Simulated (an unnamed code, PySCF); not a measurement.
How long does PBE0 take for C5H6ClN3?

C5H6ClN3 (SMILES Clc1nncn1C1CC1) has 15 atoms, and is taken here as neutral and with spin multiplicity 1. An NMR calculation at the PBE0/pcSseg-1 level (190 basis functions) took 28 s in PySCF, on 1 thread of an Intel Xeon Platinum 8488C (Sapphire Rapids).

Neighbour distances include: C–Cl 1.69 Å, N–N 1.34 Å, C–N 1.30 to 1.42 Å, C–C 1.50 Å. Single points, computed with the unnamed code. Each one ran with 4 threads of an Arm Neoverse V1.

Method     Basis                     Energy (hartree)  Notes
r²SCAN-D4  def2-SVP (160 functions)  −817.89489        no search from other starts
HF         STO-3G (55 functions)     −806.24164

Neighbour distances include: C–Cl 1.69 Å, N–N 1.34 Å, C–N 1.30 to 1.42 Å, C–C 1.50 Å. NMR calculation with field gradients, run with PySCF 2.14.0 (with in-house routines). Settings: pcSseg-1 (190 functions); density fitting. PBE0 took 28 s on 1 thread of an Intel Xeon Platinum 8488C (Sapphire Rapids). Result: mean C shielding 118.7 ppm, mean H shielding 29.18 ppm, HOMO–LUMO gap 7.45 eV.

The r²SCAN-D4/def2-SVP run was launched with:
    dft run input.yaml --threads 4 --pin off --max-ram 7830MiB --events-out events.jsonl --progress --plain --runs-dir runs

Each time is the wall time of a single run on a shared host, where other jobs can slow it. The results hold for the settings shown, and need not be converged.
